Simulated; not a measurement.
# The cost of calculations on C2H8OSn

C2H8OSn has 12 atoms, and is taken here as neutral and with spin multiplicity 3, which need not be its ground state. A run at the PBE0/def2-TZVPD level (242 basis functions) took 14 s, on 2 threads of an Arm Neoverse V1. Every run below took under a minute.

Neighbour distances: Sn–O 2.51 Å, Sn–C 2.25 Å, O–H 0.97 Å, C–H 1.10 Å. Single point, run with an electronic-structure code. Settings: def2-TZVPD (242 functions); unrestricted; core potential. PBE0 took 14 s on 2 threads of an Arm Neoverse V1. Result: energy −370.33872 hartree.

Another geometry was used too. Neighbour distances: Sn–O 2.54 Å, Sn–C 2.28 Å, O–H 0.96 Å, C–H 1.09 Å. Single point, computed with an electronic-structure code. Settings: def2-SVP (108 functions); unrestricted; no search from other starts; core potential. r²SCAN-D4 took 3.9 s on 2 threads of an Arm Neoverse V1. Result: energy −370.30992 hartree.

The PBE0/def2-TZVPD run was launched with `dft run input.yaml --threads 2 --pin off --max-ram 4350MiB --events-out events.jsonl --progress --plain --runs-dir runs`.

Each time is the wall time of a single run on a shared host, where other jobs can slow it. The times of the program are those of a development build of December 2026. Unless noted, its times include a search for a lower state from other starts. The results hold for the settings shown, and need not be converged.
